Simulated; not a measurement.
# C4H7F3Ge: results and run times by method

C4H7F3Ge (SMILES CCC(F)=[CH][GeH]([F])[F]) has 15 atoms, and is taken here as neutral and with spin multiplicity 3, which need not be its ground state. A run at the CCSD(T)/def2-SVP level (165 basis functions) finished in 7.3 min, on 4 threads of an Arm Neoverse V1.

Neighbour distances include: Ge–F 1.73 to 1.74 Å, Ge–C 1.93 Å, C–F 1.36 Å, C–C 1.46 to 1.54 Å. Single points, computed with an electronic-structure code. Settings: unrestricted. Each run used 4 threads of an Arm Neoverse V1.
- MP2 (def2-TZVPP, 363 functions; 16 frozen orbitals): 26 s; energy −2531.03847 hartree, correlation energy −1.61665 hartree
- CCSD(T) (def2-SVP, 165 functions; 16 frozen orbitals): 7.3 min; energy −2529.97370 hartree, correlation energy −1.37125 hartree

No ratio is drawn from the two times, since the runs differ in settings.

Another geometry was used too. Neighbour distances include: Ge–F 1.74 Å, Ge–C 1.90 Å, C–F 1.34 Å, C–C 1.34 to 1.53 Å. Single point, computed with an electronic-structure code. Settings: def2-SVPD (243 functions); unrestricted. PBE0 took 14 s on 4 threads of an Arm Neoverse V1. Result: energy −2531.77772 hartree.

The CCSD(T)/def2-SVP run was launched with `dft run input.yaml --threads 4 --pin off --max-ram 7830MiB --events-out events.jsonl --progress --plain --runs-dir runs`.

Times are wall-clock times, each measured once on a shared host, where other jobs can slow it. The times of the program are those of a development build of December 2026. Unless noted, its times include a search for a lower state from other starts. The results hold for the settings shown, and need not be converged.
